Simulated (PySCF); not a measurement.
# C3H5ClGeO at 5 levels of theory: results, times and hardware

C3H5ClGeO (SMILES O=C=C[CH](Cl)[GeH3]) has 11 atoms, and is taken here as neutral and with spin multiplicity 1. An NMR calculation at the B3LYP/pcSseg-1 level (158 basis functions) needed 25 s in PySCF, on 1 thread of an Arm Neoverse N1. Every run below took under a minute.

Neighbour distances include: Ge–C 1.98 Å, C–Cl 1.82 Å, C–O 1.16 Å, C–C 1.32 to 1.49 Å. NMR calculations, run with PySCF 2.14.0 (with in-house routines). Settings: pcSseg-1 (158 functions); density fitting. Each one ran with 1 thread of an Arm Neoverse N1.

| Method | Mean C shielding (ppm) | Mean H shielding (ppm) | HOMO–LUMO gap (eV) | Wall time |
| --- | --- | --- | --- | --- |
| KT2 | 95.5 | 27.02 | 3.41 | 33 s |
| PBE | 88.6 | 27.06 | 3.35 | 36 s |
| B3LYP | 86.7 | 27.37 | 5.16 | 25 s |
| PBE0 | 93.5 | 27.22 | 5.62 | 27 s |
| mPW1PW91 | 92.4 | 27.28 | 5.64 | 27 s |

At the same numerical settings on the same kind of machine, PBE0 took about 0.75 times as long as PBE. A ratio under one can come from fewer iterations or a quieter host.

Times are wall-clock times, each measured once on a shared host, where other jobs can slow it. The results hold for the settings shown, and need not be converged.
